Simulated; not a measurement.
# C5H6N2Si: results and run times by method

C5H6N2Si (SMILES C#Cn1nccc1[SiH3]) has 14 atoms, and is taken here as neutral and with spin multiplicity 1. A run at the r²SCAN-D4/def2-SVP level (146 basis functions) finished in 6.0 s, on 2 threads of an Intel Xeon at 2.5 GHz (Skylake/Cascade Lake). Every run below took under ten seconds.

Neighbour distances include: Si–C 1.87 Å, N–N 1.34 Å, C–N 1.32 to 1.37 Å, C–C 1.20 to 1.40 Å. Single points, computed with an electronic-structure code. Each one ran with 2 threads of an Intel Xeon at 2.5 GHz (Skylake/Cascade Lake).

| Method | Basis | Energy (hartree) | HOMO–LUMO gap (eV) | Wall time | Notes |
| --- | --- | --- | --- | --- | --- |
| r²SCAN-D4 | def2-SVP (146 functions) | −592.50798 | 4.76 | 6.0 s | no search from other starts |
| HF | STO-3G (50 functions) | −583.47484 | – | 1.0 s |  |

No ratio is drawn from the two times, since the runs differ in settings.

The r²SCAN-D4/def2-SVP run was launched with `dft run input.yaml --threads 2 --pin off --max-ram 5220MiB --events-out events.jsonl --progress --plain --runs-dir runs`.

Each time is the wall time of a single run on a shared host, where other jobs can slow it. The program was a development build of December 2026, and later builds may differ in speed. Unless noted, its times include a search for a lower state from other starts. Results belong to these settings; their convergence is not shown here.
